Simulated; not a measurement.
# C7H7N: results and run times by method

C7H7N (SMILES CC1=CC=C(C#N)C1) has 15 atoms, and is taken here as neutral and with spin multiplicity 1. A run at the CCSD(T)/def2-SVP level (147 basis functions) finished in 52 s, on 2 threads of an Intel Xeon at 2.7 GHz. Every run below took under a minute.

Neighbour distances: C–N 1.16 Å, C–C 1.36 to 1.51 Å, C–H 1.09 to 1.11 Å. Single points, run with an electronic-structure code. Each one ran with 2 threads of an Intel Xeon at 2.7 GHz.

| Method | Basis | Energy (hartree) | Correlation energy (hartree) | Wall time | Notes |
| --- | --- | --- | --- | --- | --- |
| MP2 | def2-TZVPP (346 functions) | −324.98589 | −1.30252 | 22 s | 8 frozen orbitals |
| CCSD(T) | def2-SVP (147 functions) | −324.50124 | −1.17529 | 52 s | 8 frozen orbitals |

No cost ratio is given, since the runs differ in settings.

Another geometry was used too. Neighbour distances: C–N 1.15 Å, C–C 1.35 to 1.50 Å, C–H 1.08 to 1.09 Å. Single point, computed with an electronic-structure code. Settings: def2-SVP (147 functions); no search from other starts. r²SCAN-D4 took 3.3 s on 2 threads of an Intel Xeon at 2.7 GHz. Result: energy −325.23602 hartree, HOMO–LUMO gap 3.43 eV.

The CCSD(T)/def2-SVP run was launched with `dft run input.yaml --threads 2 --pin off --max-ram 5220MiB --events-out events.jsonl --progress --plain --runs-dir runs`.

Each time is the wall time of a single run on a shared host, where other jobs can slow it. The program was a development build of December 2026, and later builds may differ in speed. Unless noted, its times include a search for a lower state from other starts. Results belong to these settings; their convergence is not shown here.
